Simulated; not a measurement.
Timings for C32H18: PBE, PBE0 and more

C32H18 has 50 atoms, and is taken here with a charge of −1 and with spin multiplicity 2. A run at the PBE0-D4/def2-TZVP level (1100 basis functions) took 46 s, on one NVIDIA H100 GPU and 2 threads of an AMD EPYC 7R13 (Zen 3). Every run below took under a minute.

Neighbour distances: C–C 1.23 to 1.43 Å, C–H 1.08 to 1.10 Å. Single points, computed with an electronic-structure code. Settings: def2-TZVP (1100 functions); unrestricted; no search from other starts; density fitting. Hardware for each run: one NVIDIA H100 GPU and 2 threads of an AMD EPYC 7R13 (Zen 3).

Method      Energy (hartree)  Wall time  Notes
PBE-D4      −1228.98993       24 s       started from an earlier run
PBE0-D4     −1229.04501       46 s
r²SCANh-D4  −1229.72716       36 s       started from an earlier run

No ratio to PBE-D4 is drawn for PBE0-D4 or r²SCANh-D4, because of different settings or a start from an earlier run. The highest filled level lies above zero in at least one run, where the extra charge is then held only by the finite basis.

The PBE0-D4 run was launched with:
    dft run in.yaml --threads 2 --pin off --events-out ev --progress --plain --max-ram 32768MiB --backend cuda --devices 0, --max-vram 18GiB

Times are wall-clock times, each measured once on a shared host, where other jobs can slow it. Other jobs may have used the GPU too. The program was a development build of December 2026, and later builds may differ in speed. Results belong to these settings; their convergence is not shown here.
